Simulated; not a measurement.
The cost of calculations on C2H6SSi

C2H6SSi has 10 atoms, and is taken here with a charge of +1 and with spin multiplicity 2. A run at the revPBE0-D4/def2-TZVPP level (230 basis functions) needed 15 s, on 2 threads of an Arm Neoverse V1. Every run below took under a minute.

Neighbour distances include: Si–S 2.14 Å, C–S 1.85 Å, Si–C 1.88 Å, C–C 1.54 Å. Single point with forces, run with an electronic-structure code. Settings: 6-31G* (76 functions); unrestricted. CAM-B3LYP-D3(BJ)-ATM took 4.8 s on 2 threads of an Arm Neoverse V1. Result: energy −767.11784 hartree.

Another geometry was used too. Neighbour distances: Si–S 2.67 Å. No bond of normal length joins its 9 pieces, which come within 1.36 Å. The geometry need not be a minimum. Single point with forces, computed with an electronic-structure code. Settings: def2-TZVPP (230 functions); unrestricted; scalar-relativistic. revPBE0-D4 took 15 s on 2 threads of an Arm Neoverse V1. Result: energy −768.33728 hartree.

The revPBE0-D4/def2-TZVPP run was launched with:
    dft run in.yaml --threads 2 --pin off --events-out ev --progress --plain --max-ram 4352MiB

Times are wall-clock times, each measured once on a shared host, where other jobs can slow it. The times of the program are those of a development build of December 2026. Unless noted, its times include a search for a lower state from other starts. Results belong to these settings; their convergence is not shown here.
